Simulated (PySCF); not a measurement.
C3H7FOSi: results and run times by method

C3H7FOSi (SMILES COC1[SiH2]C1F) has 13 atoms, and is taken here as neutral and with spin multiplicity 1. An NMR calculation at the B3LYP/pcSseg-1 level (144 basis functions) needed 12 s in PySCF, on 1 thread of an Arm Neoverse V2.

Neighbour distances include: Si–C 1.88 Å, C–F 1.36 Å, C–O 1.38 to 1.40 Å, C–C 1.52 Å. NMR calculations, run with PySCF 2.14.0 (with in-house routines). Settings: pcSseg-1 (144 functions); density fitting. Hardware for each run: 1 thread of an Arm Neoverse V2.

Method     Mean C shielding (ppm)  Mean H shielding (ppm)  HOMO–LUMO gap (eV)  Wall time
OPBE       118.3                   27.60                   4.99                17 s
PBE        109.1                   27.53                   4.88                17 s
B3LYP      110.0                   27.83                   6.64                12 s
CAM-B3LYP  114.0                   27.77                   9.45                13 s
PBE0       116.8                   27.69                   7.08                9.6 s

At the same numerical settings on the same kind of machine, PBE0 took about 0.56 times as long as PBE. A ratio under one can come from fewer iterations or a quieter host.

Times are wall-clock times, each measured once on a host shared with other jobs, which makes it rough. Results belong to these settings; their convergence is not shown here.
